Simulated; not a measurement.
# What PBE and RPA@PBE cost for Cs3Ge3Br9

Cs3Ge3Br9 has 15 atoms, and is taken here as neutral and with spin multiplicity 1. A run at the RPA@PBE/def2-SVP level (456 basis functions) finished in 11 s, on one NVIDIA H100 GPU and 2 threads of an AMD EPYC 7R13 (Zen 3), building on an earlier run. Every run below took under a minute.

Neighbour distances: Cs–Cs 5.36 Å, Cs–Br 3.50 to 3.81 Å, Cs–Ge 4.22 to 4.45 Å, Ge–Br 2.46 to 2.61 Å. Single points, computed with an electronic-structure code. Settings: no search from other starts; core potential; started from an earlier run. Each run used one NVIDIA H100 GPU and 2 threads of an AMD EPYC 7R13 (Zen 3).
- LDA (def2-TZVP, 663 functions; density fitting): 4.7 s; energy −29418.00137 hartree, HOMO–LUMO gap 3.20 eV
- PBE-D4 (def2-TZVP, 663 functions; density fitting; also forces): 8.0 s; energy −29455.29138 hartree, HOMO–LUMO gap 3.29 eV, dipole 7.41 D
- r²SCAN-D4 (def2-TZVP, 663 functions; density fitting): 7.5 s; energy −29459.53881 hartree, HOMO–LUMO gap 3.65 eV
- PBE0-D4 (def2-TZVP, 663 functions; density fitting): 8.0 s; energy −29456.21742 hartree, HOMO–LUMO gap 4.85 eV
- MP2 (def2-SVP, 456 functions; 108 frozen orbitals): 10 s; energy −29437.41611 hartree, correlation energy −2.88266 hartree
- RPA@PBE (def2-SVP, 456 functions; 108 frozen orbitals): 11 s; energy −29438.44339 hartree, correlation energy −4.09143 hartree

No ratio to PBE-D4/def2-TZVP is drawn for the higher levels, since the runs differ in settings.

The RPA@PBE/def2-SVP run was launched with `dft run in.yaml --threads 2 --pin off --events-out ev --progress --plain --max-ram 32768MiB --backend cuda --devices 0, --max-vram 18GiB`.

Each time is the wall time of a single run on a host shared with other jobs, which makes it rough. Other jobs may have used the GPU too. The times of the program are those of a development build of December 2026. The results hold for the settings shown, and need not be converged.
